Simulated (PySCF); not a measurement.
# What ωB97X-D and PBE0 cost for C7H18P2

C7H18P2 (SMILES CC=P(C)(P)C(C)(C)C) has 27 atoms, and is taken here as neutral and with spin multiplicity 1. An NMR calculation at the PBE0/pcSseg-1 level (257 basis functions) needed 1.9 min in PySCF, on 1 thread of an Arm Neoverse N1. Every run below took under five minutes.

Neighbour distances include: P–P 2.33 Å, C–P 1.68 to 1.87 Å, C–C 1.50 to 1.53 Å, P–H 1.43 Å. NMR calculations, computed with PySCF 2.14.0 (with in-house routines). Settings: pcSseg-1 (257 functions); density fitting. Each run used 1 thread of an Arm Neoverse N1.

| Method | Mean C shielding (ppm) | Mean H shielding (ppm) | HOMO–LUMO gap (eV) | Wall time | Notes |
| --- | --- | --- | --- | --- | --- |
| PBE0 | 161.6 | 29.90 | 4.92 | 1.9 min | continuum solvent, cyclohexane |
| ωB97X-D | 162.0 | 30.07 | 8.17 | 2.4 min |  |

No ratio is drawn from the two times, since the runs differ in settings.

Each time is the wall time of a single run on a shared host, where other jobs can slow it. Results belong to these settings; their convergence is not shown here.
